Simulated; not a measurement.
CBr2Cl2: results and run times by method

CBr2Cl2 (SMILES Cl[C-](Br)[Cl+]Br) has 5 atoms, and is taken here as neutral and with spin multiplicity 1. A run at the MP2/def2-TZVPP level (211 basis functions) needed 20 s, on 2 threads of an Arm Neoverse V2. Every run below took under a minute.

Neighbour distances: Br–Cl 2.65 Å, C–Br 1.86 Å, C–Cl 1.65 to 1.70 Å. Single points, run with an electronic-structure code. Each one ran with 2 threads of an Arm Neoverse V2.

Method  Basis                       Energy (hartree)  Correlation energy (hartree)  HOMO–LUMO gap (eV)  Dipole (D)  Wall time  Notes
PBE0    def2-TZVPD (243 functions)  −6105.82640       –                             2.83                5.75        19 s       also forces
MP2     def2-TZVPP (211 functions)  −6102.71977       −1.13289                      –                   –           20 s       29 frozen orbitals

No ratio is drawn from the two times, since the runs differ in settings.

Another geometry was used too. Neighbour distances: Br–Cl 2.61 Å, C–Br 1.89 Å, C–Cl 1.64 to 1.71 Å. Single point, run with an electronic-structure code. Settings: def2-SVP (114 functions); no search from other starts. r²SCAN-D4 took 2.2 s on 2 threads of an Arm Neoverse V2. Result: energy −6105.69011 hartree.

The MP2/def2-TZVPP run was launched with:
    dft run input.yaml --threads 2 --pin off --max-ram 4350MiB --events-out events.jsonl --progress --plain --runs-dir runs

Each time is the wall time of a single run on a host shared with other jobs, which makes it rough. The times of the program are those of a development build of December 2026. Unless noted, its times include a search for a lower state from other starts. Results belong to these settings; their convergence is not shown here.
